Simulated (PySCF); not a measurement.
SiH2OCl4: results and run times by method

SiH2OCl4 has 8 atoms, and is taken here as neutral and with spin multiplicity 1. A run at the CCSD(T)/def2-TZVP level (228 basis functions) needed 9.0 min in PySCF, on 2 threads of an AMD EPYC 9R45 (Zen 5). Every run below took under ten minutes.

Neighbour distances: Si–Cl 2.01 to 2.03 Å, O–H 0.96 Å. No bond of normal length joins SiCl4 and H2O, which come within 3.05 Å. Single points, computed with PySCF 2.14.0. Settings: density fitting. Hardware for each run: 2 threads of an AMD EPYC 9R45 (Zen 5).

Method     Basis                       Energy (hartree)  Correlation energy (hartree)  HOMO–LUMO gap (eV)  Dipole (D)  Wall time  Notes
PBE-D4     def2-TZVPP (269 functions)  −2206.06855       –                             5.55                1.49        11 s
SVWN5      def2-TZVPP (269 functions)  −2199.42665       –                             5.48                1.55        7.8 s
r²SCAN-D4  def2-TZVPP (269 functions)  −2206.86156       –                             6.37                1.54        17 s
B3LYP-D4   def2-TZVPP (269 functions)  −2207.12895       –                             7.89                1.54        8.7 s
PBE0-D4    def2-TZVPP (269 functions)  −2206.24334       –                             8.43                1.55        8.4 s
ωB97M-V    def2-TZVPP (269 functions)  −2206.91439       –                             13.03               1.55        44 s
B2PLYP     def2-TZVPP (269 functions)  −2206.35171       –                             –                   –           8.1 s      26 frozen orbitals
MP2        def2-TZVPP (269 functions)  −2204.40116       −1.12898                      –                   –           3.3 s      26 frozen orbitals
CCSD(T)    def2-TZVP (228 functions)   −2204.49292       −1.22450                      –                   –           9.0 min    26 frozen orbitals

At the same numerical settings on the same kind of machine, ωB97M-V/def2-TZVPP took about 4.2 times as long as PBE-D4/def2-TZVPP, B2PLYP/def2-TZVPP about 0.77 times and MP2/def2-TZVPP about 0.31 times. A ratio under one can come from fewer iterations or a quieter host. No ratio to PBE-D4/def2-TZVPP is drawn for CCSD(T)/def2-TZVP, since the runs differ in settings.

The CCSD(T)/def2-TZVP run was launched with:
    python input.py

Times are wall-clock times, each measured once on a host shared with other jobs, which makes it rough. Results belong to these settings; their convergence is not shown here.
